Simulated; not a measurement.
# What PBE and CCSD(T) cost for MgBH3S

MgBH3S has 6 atoms, and is taken here as neutral and with spin multiplicity 1. A run at the CCSD(T)/def2-TZVPP level (147 basis functions) finished in 23 s, on 2 threads of an Arm Neoverse V2.

Neighbour distances: B–S 1.71 Å, Mg–B 2.20 Å, S–H 1.36 to 1.40 Å, Mg–H 1.71 Å. Single points, run with an electronic-structure code. Settings: def2-TZVPP (147 functions). Each run used 2 threads of an Arm Neoverse V2.

| Method | Energy (hartree) | Correlation energy (hartree) | HOMO–LUMO gap (eV) | Wall time | Notes |
| --- | --- | --- | --- | --- | --- |
| PBE-D4 | −624.45462 | – | – | 1.4 s |  |
| r²SCAN-D4 | −624.71667 | – | – | 2.9 s |  |
| B3LYP-D4 | −624.84229 | – | – | 1.8 s |  |
| PBE0-D4 | −624.50710 | – | 3.06 | 1.8 s |  |
| ωB97M-V | −624.72748 | – | – | 7.5 s |  |
| CCSD(T) | −623.97950 | −0.56085 | – | 23 s | 7 frozen orbitals |

On like hardware and at like settings, r²SCAN-D4 took about 2.0 times as long as PBE-D4, ωB97M-V about 5.4 times and CCSD(T) about 16 times.

The CCSD(T) run was launched with `dft run in.yaml --threads 2 --pin off --events-out ev --progress --plain --max-ram 4352MiB`.

Times are wall-clock times, each measured once on a shared host, where other jobs can slow it. The program was a development build of December 2026, and later builds may differ in speed. Unless noted, its times include a search for a lower state from other starts. Results belong to these settings; their convergence is not shown here.
